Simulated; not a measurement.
How long does CCSD(T) take for C4H13NSn?

C4H13NSn has 19 atoms, and is taken here as neutral and with spin multiplicity 1. A run at the CCSD(T)/def2-SVP level (161 basis functions) needed 68 s, on 4 threads of an Arm Neoverse V2, building on an earlier run. Every run below took under five minutes.

Neighbour distances include: Sn–N 2.08 Å, Sn–C 2.17 Å, C–N 1.47 Å, C–C 1.53 to 1.54 Å. Single points, computed with an electronic-structure code. Settings: no search from other starts; core potential; started from an earlier run. Hardware for each run: 4 threads of an Arm Neoverse V2.

Method     Basis                      Energy (hartree)  Correlation energy (hartree)  HOMO–LUMO gap (eV)  Dipole (D)  Wall time  Notes
PBE-D4     def2-TZVP (283 functions)  −429.07371        –                             4.40                0.88        4.1 s      also forces
revPBE-D4  def2-TZVP (283 functions)  −429.38672        –                             4.43                –           3.3 s
r²SCAN-D4  def2-TZVP (283 functions)  −429.31454        –                             5.01                –           7.0 s
BHLYP-D4   def2-TZVP (283 functions)  −429.16830        –                             8.59                –           6.0 s
PBE0-D4    def2-TZVP (283 functions)  −429.11747        –                             6.59                –           6.5 s
ωB97M-V    def2-TZVP (283 functions)  −429.18674        –                             10.34               –           16 s
MP2        def2-TZVP (283 functions)  −428.12322        −1.22933                      –                   –           6.5 s      9 frozen orbitals
CCSD(T)    def2-SVP (161 functions)   −427.64139        −0.99090                      –                   –           68 s       9 frozen orbitals

No ratio to PBE-D4/def2-TZVP is drawn for the higher levels, since the runs differ in settings.

The CCSD(T)/def2-SVP run was launched with:
    dft run in.yaml --threads 4 --pin off --events-out ev --progress --plain --max-ram 4787MiB

Times are wall-clock times, each measured once on a host shared with other jobs, which makes it rough. The times of the program are those of a development build of December 2026. The results hold for the settings shown, and need not be converged.
